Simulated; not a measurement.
# The cost of calculations on ZnSiH4

ZnSiH4 (SMILES [SiH3][ZnH]) has 6 atoms, and is taken here as neutral and with spin multiplicity 1. A run at the CCSD(T)/def2-TZVPP level (162 basis functions) needed 19 s, on 2 threads of an Arm Neoverse V2. Every run below took under a minute.

Neighbour distances: Zn–Si 2.38 Å, Zn–H 1.56 Å, Si–H 1.49 Å. Single points, run with an electronic-structure code. Settings: def2-TZVPP (162 functions). Each one ran with 2 threads of an Arm Neoverse V2.
- PBE-D4: 1.4 s; energy −2070.85310 hartree
- r²SCAN-D4: 2.8 s; energy −2071.23272 hartree
- B3LYP-D4: 2.1 s; energy −2071.36272 hartree
- PBE0-D4: 1.9 s; energy −2070.90288 hartree, HOMO–LUMO gap 6.21 eV
- ωB97M-V: 7.0 s; energy −2071.14122 hartree
- CCSD(T) (14 frozen orbitals): 19 s; energy −2069.69855 hartree, correlation energy −0.65114 hartree

With matching settings and hardware, r²SCAN-D4 took about 1.9 times as long as PBE-D4, ωB97M-V about 4.8 times and CCSD(T) about 13 times.

The CCSD(T) run was launched with `dft run in.yaml --threads 2 --pin off --events-out ev --progress --plain --max-ram 4352MiB`.

Each time is the wall time of a single run on a shared host, where other jobs can slow it. The times of the program are those of a development build of December 2026. Unless noted, its times include a search for a lower state from other starts. Results belong to these settings; their convergence is not shown here.
